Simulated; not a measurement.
# How long does r²SCAN take for CH7Si2Zn?

CH7Si2Zn (SMILES C[Si+]([SiH3])[ZnH]) has 11 atoms, and is taken here with a charge of +1 and with spin multiplicity 1. A run at the r²SCAN-D4/def2-SVP level (116 basis functions) finished in 1.4 s, on 2 threads of an Intel Xeon 6975P-C (Granite Rapids). Every run below took under ten seconds.

Neighbour distances include: Zn–Si 2.50 Å, Si–Si 2.40 Å, Si–C 1.91 Å, Zn–H 1.52 Å. Single points, computed with an electronic-structure code. Each run used 2 threads of an Intel Xeon 6975P-C (Granite Rapids).

| Method | Basis | Energy (hartree) | HOMO–LUMO gap (eV) | Wall time | Notes |
| --- | --- | --- | --- | --- | --- |
| r²SCAN-D4 | def2-SVP (116 functions) | −2399.82504 | 2.24 | 1.4 s | no search from other starts |
| HF | STO-3G (48 functions) | −2369.73241 | – | 1.4 s |  |

No cost ratio is given, since the runs differ in settings.

The r²SCAN-D4/def2-SVP run was launched with `dft run input.yaml --threads 2 --pin off --max-ram 4350MiB --events-out events.jsonl --progress --plain --runs-dir runs`.

Times are wall-clock times, each measured once on a host shared with other jobs, which makes it rough. The times of the program are those of a development build of December 2026. Unless noted, its times include a search for a lower state from other starts. Results belong to these settings; their convergence is not shown here.
